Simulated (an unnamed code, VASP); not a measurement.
What r²SCAN cost for MoAlAs3

The system is a crystal of composition MoAlAs3. A relaxation of cell and atoms at the r²SCAN+rVV10 level (5 atoms, 8×8×8 k mesh) needed 5.2 min in the unnamed code, on 2 threads of an Arm Neoverse V1.

Starting cell: 5 atoms, space group R3m, edges of 9.421 Å, angles of 20.2°, 17.39 Å³ per atom. Relaxation of cell and atoms, computed with the unnamed code. Further output: fields on a grid. Settings: plane waves to 500 eV with PAW; an 8×8×8 k mesh; no spin polarisation. r²SCAN+rVV10 took 5.2 min on 2 threads of an Arm Neoverse V1. Result: relaxed volume 18.20 Å³/atom, no gap.

Starting cell: 5 atoms, space group R3m, edges of 4.874 Å, angles of 89.8°, 23.15 Å³ per atom. Relaxation of cell and atoms, computed with VASP 6.6.1. Settings: plane waves to 500 eV with PAW (Al, As, Mo_sv); a 4×4×4 k mesh; no spin polarisation; PBEsol. Result: relaxed volume 21.45 Å³/atom, no gap.

The r²SCAN+rVV10 run was launched with:
    dft run input.yaml --threads 2 --pin off --max-ram 2211MiB --backend cpu --events-out ev --progress --plain --runs-dir out

Times are wall-clock times, each measured once on a shared host, where other jobs can slow it. The unnamed code was a development build of December 2026, and later builds may differ in speed. The results hold for the settings shown, and need not be converged.
